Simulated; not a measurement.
How long does CCSD(T) take for Au2S2?

Au2S2 has 4 atoms, and is taken here as neutral and with spin multiplicity 1. A run at the CCSD(T)/def2-SVPD level (124 basis functions) took 53 s, on 4 threads of an Arm Neoverse V1, building on an earlier run.

Neighbour distances: Au–S 2.25 to 2.29 Å. Single points, computed with an electronic-structure code. Settings: no search from other starts; core potential; started from an earlier run. Each run used 4 threads of an Arm Neoverse V1.

Method     Basis                       Energy (hartree)  Correlation energy (hartree)  HOMO–LUMO gap (eV)  Wall time  Notes
PBE-D4     def2-TZVPD (178 functions)  −1067.66745       –                             –                   2.2 s
r²SCAN-D4  def2-TZVPD (178 functions)  −1067.96841       –                             –                   6.0 s
PBE0-D4    def2-TZVPD (178 functions)  −1067.60329       –                             1.50                3.3 s
CCSD(T)    def2-SVPD (124 functions)   −1065.40512       −1.06060                      –                   53 s       10 frozen orbitals

No ratio to PBE-D4/def2-TZVPD is drawn for r²SCAN-D4/def2-TZVPD, PBE0-D4/def2-TZVPD or CCSD(T)/def2-SVPD, because of different settings or a start from an earlier run. The T1 diagnostic reaches 0.055, so coupled cluster is less dependable here than usual.

The CCSD(T)/def2-SVPD run was launched with:
    dft run in.yaml --threads 4 --pin off --events-out ev --progress --plain --max-ram 3916MiB

Each time is the wall time of a single run on a shared host, where other jobs can slow it. The program was a development build of December 2026, and later builds may differ in speed. The results hold for the settings shown, and need not be converged.
